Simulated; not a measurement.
# La36HO53 at 3 levels of theory: results, times and hardware

The system is a supercell of composition La36HO53 with a charge of +1 per cell. A run at the HSE06 level (90 atoms, 1×1×1 k mesh) finished in 8.0 min, on 8 threads of an Arm Neoverse V2, building on an earlier run.

Cell: 90 atoms, edges of 11.822, 11.822 and 12.376 Å, angles of 90°, 90° and 120°, 16.64 Å³ per atom. Single points with forces, computed with an electronic-structure code. Settings: no spin polarisation. Each run used 8 threads of an Arm Neoverse V2.
- PBE (plane waves to 420 eV with PAW (an earlier set); 2×2×2 shifted mesh; started from an earlier run; also populations and analysis of states): 3.1 min; gap 3.91 eV, largest force 0.047 eV/Å
- r²SCAN (plane waves to 500 eV with PAW (an earlier set); 1×1×1 mesh): 32 s; gap 4.15 eV, largest force 0.048 eV/Å
- HSE06 (plane waves to 420 eV with PAW (an earlier set); 1×1×1 mesh; started from an earlier run; also populations and analysis of states): 8.0 min; gap 5.18 eV, largest force 0.226 eV/Å

No ratio to PBE is drawn for r²SCAN or HSE06, since the runs differ in settings.

The HSE06 run was launched with `dft run input.yaml --threads 8 --pin off --max-ram 19783MiB --backend cpu --events-out ev --progress --plain --runs-dir out`.

Each time is the wall time of a single run on a shared host, where other jobs can slow it. The program was a development build of December 2026, and later builds may differ in speed. Gaps lie between the cell's highest filled and lowest empty level on the k mesh. Results belong to these settings; their convergence is not shown here.
